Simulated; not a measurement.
Timings for C2H3InO: HF and r²SCAN

C2H3InO has 7 atoms, and is taken here as neutral and with spin multiplicity 1. A run at the r²SCAN-D4/def2-SVP level (83 basis functions) finished in 3.0 s, on 2 threads of an Intel Xeon at 2.5 GHz (Skylake/Cascade Lake). Every run below took under ten seconds.

Neighbour distances include: In–O 2.42 Å, In–C 2.30 Å, C–O 1.44 Å, C–C 1.33 Å. Single points, run with an electronic-structure code. Each run used 2 threads of an Intel Xeon at 2.5 GHz (Skylake/Cascade Lake).

Method     Basis                    Energy (hartree)  Wall time  Notes
r²SCAN-D4  def2-SVP (83 functions)  −343.19385        3.0 s      no search from other starts; core potential
HF         STO-3G (45 functions)    −5833.17072       1.4 s

No ratio is drawn from the two times, since the runs differ in settings.

The r²SCAN-D4/def2-SVP run was launched with:
    dft run input.yaml --threads 2 --pin off --max-ram 4350MiB --events-out events.jsonl --progress --plain --runs-dir runs

Times are wall-clock times, each measured once on a host shared with other jobs, which makes it rough. The times of the program are those of a development build of December 2026. Unless noted, its times include a search for a lower state from other starts. Results belong to these settings; their convergence is not shown here.
